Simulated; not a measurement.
# GeSiH2O2Br: results and run times by method

GeSiH2O2Br has 7 atoms, and is taken here with a charge of +1 and with spin multiplicity 1. A run at the CCSD(T)/def2-SVP level (120 basis functions) needed 11 s, on 2 threads of an Intel Xeon 6975P-C (Granite Rapids). Every run below took under a minute.

Neighbour distances include: Si–Br 2.16 Å, Ge–Si 2.80 Å, Ge–O 1.80 to 2.13 Å, Si–O 1.68 to 1.76 Å. Single points, computed with an electronic-structure code. Each one ran with 2 threads of an Intel Xeon 6975P-C (Granite Rapids).

| Method | Basis | Energy (hartree) | Correlation energy (hartree) | HOMO–LUMO gap (eV) | Wall time | Notes |
| --- | --- | --- | --- | --- | --- | --- |
| PBE0 | def2-TZVPD (252 functions) | −5091.44347 | – | 5.31 | 8.7 s | also forces |
| MP2 | def2-TZVPP (228 functions) | −5088.68669 | −1.06696 | – | 5.7 s | 25 frozen orbitals |
| CCSD(T) | def2-SVP (120 functions) | −5087.65346 | −0.91949 | – | 11 s | 25 frozen orbitals |

No ratio to PBE0/def2-TZVPD is drawn for MP2/def2-TZVPP or CCSD(T)/def2-SVP, since the runs differ in settings.

The CCSD(T)/def2-SVP run was launched with `dft run input.yaml --threads 2 --pin off --max-ram 4350MiB --events-out events.jsonl --progress --plain --runs-dir runs`.

Times are wall-clock times, each measured once on a host shared with other jobs, which makes it rough. The times of the program are those of a development build of December 2026. Unless noted, its times include a search for a lower state from other starts. The results hold for the settings shown, and need not be converged.
